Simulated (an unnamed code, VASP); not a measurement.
Ag2SnO3: results and run times by method

The system is a periodic cell of composition Ag2SnO3. A run at the r²SCAN level (24 atoms, 7×7×3 k mesh) finished in 5.0 min in the unnamed code, on 1 thread of an Arm Neoverse V1.

Cell: 24 atoms, space group P6_322, edges of 5.661, 5.661 and 12.730 Å, angles of 90°, 90° and 120°, 14.72 Å³ per atom. Single points with forces, stress, populations, fields on a grid and field gradients, computed with the unnamed code. Settings: a 7×7×3 k mesh; no spin polarisation. Hardware for each run: 1 thread of an Arm Neoverse V1.

Method  Basis        Gap (eV)  Pressure (GPa)  Largest force (eV/Å)  Wall time
PBE     PAW, 420 eV  none      4.6             0.227                 2.7 min
r²SCAN  PAW, 500 eV  0.21      −0.3            0.086                 5.0 min

No ratio is drawn from the two times, since the runs differ in settings.

The cell is the same as above. Single point with forces, stress and field gradients, computed with VASP 6.6.1. Settings: plane waves to 580 eV with PAW (Ag, O, Sn_d); a 7×7×3 k mesh; no spin polarisation. r²SCAN result: gap 0.19 eV, pressure 0.0 GPa, largest force 0.010 eV/Å.

The r²SCAN (unnamed code) run was launched with:
    dft run input.yaml --threads 1 --pin off --max-ram 2560MiB --backend cpu --events-out ev --progress --plain --runs-dir out

Each time is the wall time of a single run on a shared host, where other jobs can slow it. The unnamed code was a development build of December 2026, and later builds may differ in speed. Gaps are read on the k mesh, which can miss the band edges. Results belong to these settings; their convergence is not shown here.
